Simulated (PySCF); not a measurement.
# How long does PBE0 take for C3H3N2?

C3H3N2 (SMILES C1=C[N]N=C1) has 8 atoms, and is taken here as neutral and with spin multiplicity 2. A run at the PBE0-D3(BJ)/def2-TZVP level (173 basis functions) finished in 11 s in PySCF, on 1 thread of an Arm Neoverse V1. Every run below took under a minute.

Neighbour distances: N–N 1.23 Å, C–N 1.35 Å, C–C 1.41 Å, C–H 1.09 Å. Single points, run with PySCF 2.14.0 (with in-house routines). Settings: def2-TZVP (173 functions); unrestricted; density fitting. Each one ran with 1 thread of an Arm Neoverse V1.

| Method | Energy (hartree) | Dipole (D) | Wall time |
| --- | --- | --- | --- |
| BP86-D3(BJ) | −225.61798 | 1.42 | 16 s |
| TPSS-D3(BJ) | −225.65263 | 1.44 | 36 s |
| HF | −224.22622 | 3.31 | 4.4 s |
| BHandHLYP | −225.45265 | 3.36 | 11 s |
| LC-ωPBE | −225.42846 | 3.38 | 20 s |
| PBE0-D3(BJ) | −225.33132 | 3.29 | 11 s |

On like hardware and at like settings, PBE0-D3(BJ) took about 0.64 times as long as BP86-D3(BJ). A ratio under one can come from fewer iterations or a quieter host. No ratio to BP86-D3(BJ) is drawn for TPSS-D3(BJ), since the runs differ in settings.

Times are wall-clock times, each measured once on a host shared with other jobs, which makes it rough. Results belong to these settings; their convergence is not shown here.
